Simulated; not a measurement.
# How long does B3LYP take for CH5BOSi?

CH5BOSi has 9 atoms, and is taken here as neutral and with spin multiplicity 1. A run at the B3LYP-D4/def2-TZVPP level (205 basis functions) took 3.1 s, on 2 threads of an Arm Neoverse V1. Every run below took under a minute.

Neighbour distances include: Si–O 1.65 Å, C–O 1.31 Å, B–C 1.51 Å, Si–H 1.48 to 1.49 Å. Single points, computed with an electronic-structure code. Settings: def2-TZVPP (205 functions). Hardware for each run: 2 threads of an Arm Neoverse V1.
- PBE-D4: 2.7 s; energy −430.33656 hartree
- r²SCAN-D4: 5.5 s; energy −430.54916 hartree
- B3LYP-D4: 3.1 s; energy −430.69738 hartree
- PBE0-D4: 3.5 s; energy −430.36061 hartree, HOMO–LUMO gap 2.36 eV
- ωB97M-V: 11 s; energy −430.55267 hartree

On like hardware and at like settings, r²SCAN-D4 took about 2.1 times as long as PBE-D4, and ωB97M-V about 4.0 times.

The B3LYP-D4 run was launched with `dft run in.yaml --threads 2 --pin off --events-out ev --progress --plain --max-ram 4352MiB`.

Each time is the wall time of a single run on a host shared with other jobs, which makes it rough. The program was a development build of December 2026, and later builds may differ in speed. Unless noted, its times include a search for a lower state from other starts. The results hold for the settings shown, and need not be converged.
